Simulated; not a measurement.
# CH5AlGe at 2 levels of theory: results, times and hardware

CH5AlGe (SMILES [CH3][GeH-][AlH+]) has 8 atoms, and is taken here as neutral and with spin multiplicity 1. A run at the r²SCAN-D4/def2-SVP level (89 basis functions) took 0.78 s, on 2 threads of an Intel Xeon 6975P-C (Granite Rapids).

Neighbour distances include: Al–Ge 2.39 Å, Ge–C 2.06 Å, Ge–H 1.72 Å, Al–H 1.61 Å. Single points, run with an electronic-structure code. Each one ran with 2 threads of an Intel Xeon 6975P-C (Granite Rapids).

| Method | Basis | Energy (hartree) | HOMO–LUMO gap (eV) | Wall time | Notes |
| --- | --- | --- | --- | --- | --- |
| r²SCAN-D4 | def2-SVP (89 functions) | −2360.05269 | 2.58 | 0.78 s | no search from other starts |
| HF | STO-3G (37 functions) | −2330.97224 | – | 0.12 s |  |

No ratio is drawn from the two times, since the runs differ in settings.

The r²SCAN-D4/def2-SVP run was launched with `dft run input.yaml --threads 2 --pin off --max-ram 4350MiB --events-out events.jsonl --progress --plain --runs-dir runs`.

Times are wall-clock times, each measured once on a shared host, where other jobs can slow it. The program was a development build of December 2026, and later builds may differ in speed. Unless noted, its times include a search for a lower state from other starts. The results hold for the settings shown, and need not be converged.
